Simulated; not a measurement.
# The cost of calculations on C4H8Cu

C4H8Cu has 13 atoms, and is taken here as neutral and with spin multiplicity 4, which need not be its ground state. A run at the CCSD(T)/def2-SVP level (127 basis functions) needed 90 s, on 4 threads of an Arm Neoverse V1, building on an earlier run. Every run below took under five minutes.

Neighbour distances: Cu–C 1.96 to 2.08 Å, C–C 1.47 to 1.49 Å, C–H 1.10 to 1.11 Å. Single points, computed with an electronic-structure code. Settings: unrestricted; no search from other starts. Hardware for each run: 4 threads of an Arm Neoverse V1.

| Method | Basis | Energy (hartree) | Correlation energy (hartree) | Wall time | Notes |
| --- | --- | --- | --- | --- | --- |
| PBE-D4 | def2-TZVP (217 functions) | −1797.18949 | – | 4.8 s | started from an earlier run |
| r²SCAN-D4 | def2-TZVP (217 functions) | −1797.54175 | – | 13 s | started from an earlier run |
| HF | 6-31G (79 functions) | −1794.58967 | – | 1.4 s |  |
| B3LYP-D4 | 6-31G (79 functions) | −1797.31546 | – | 3.6 s |  |
| PBE0-D4 | def2-TZVP (217 functions) | −1797.19975 | – | 10 s | started from an earlier run |
| B2PLYP | def2-TZVP (217 functions) | −1797.15406 | – | 16 s | 13 frozen orbitals; started from an earlier run |
| MP2 | def2-TZVP (217 functions) | −1795.95834 | −0.99072 | 9.5 s | 13 frozen orbitals; started from an earlier run |
| CCSD(T) | def2-SVP (127 functions) | −1795.44066 | −0.91434 | 90 s | 13 frozen orbitals; started from an earlier run |

On like hardware and at like settings, B3LYP-D4/6-31G took about 2.6 times as long as HF/6-31G. No ratio to HF/6-31G is drawn for the other higher levels, since the runs differ in settings. The T1 diagnostic reaches 0.054, so coupled cluster is less dependable here than usual.

The CCSD(T)/def2-SVP run was launched with `dft run in.yaml --threads 4 --pin off --events-out ev --progress --plain --max-ram 8704MiB`.

Times are wall-clock times, each measured once on a shared host, where other jobs can slow it. The program was a development build of December 2026, and later builds may differ in speed. The results hold for the settings shown, and need not be converged.
